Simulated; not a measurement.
How long does r²SCAN take for LaCr3P4?

The system is a crystal of composition LaCr3P4. A run at the r²SCAN level (8 atoms, 8×8×4 k mesh) finished in 8.2 min, on 1 thread of an Arm Neoverse N1.

Starting cell: 8 atoms, space group P4/mmm, edges of 3.805, 3.805 and 10.315 Å, angles of 90°, 18.67 Å³ per atom. Relaxation of cell and atoms, computed with an electronic-structure code. Further output: populations. Settings: plane waves to 420 eV with PAW; an 8×8×4 k mesh; spin-polarised. PBE took 9.4 min on 1 thread of an Arm Neoverse N1. Result: relaxed volume 18.69 Å³/atom, no gap, net moment 8.93 μB.

Another cell: 8 atoms, space group P4/mmm, edges of 3.811, 3.811 and 10.297 Å, angles of 90°, 18.69 Å³ per atom. Single point with forces, stress and populations, run with an electronic-structure code. Settings: plane waves to 500 eV with PAW; an 8×8×4 k mesh; spin-polarised. r²SCAN took 8.2 min on 1 thread of an Arm Neoverse N1. Result: no gap, pressure 1.8 GPa, largest force 0.091 eV/Å, net moment 9.03 μB.

The r²SCAN run was launched with:
    dft run input.yaml --threads 1 --pin off --max-ram 2560MiB --backend cpu --events-out ev --progress --plain --runs-dir out

Each time is the wall time of a single run on a shared host, where other jobs can slow it. The times of the program are those of a development build of December 2026. With spin, its times can include a search for a lower state. Some runs may not have reached the lowest state. The results hold for the settings shown, and need not be converged.
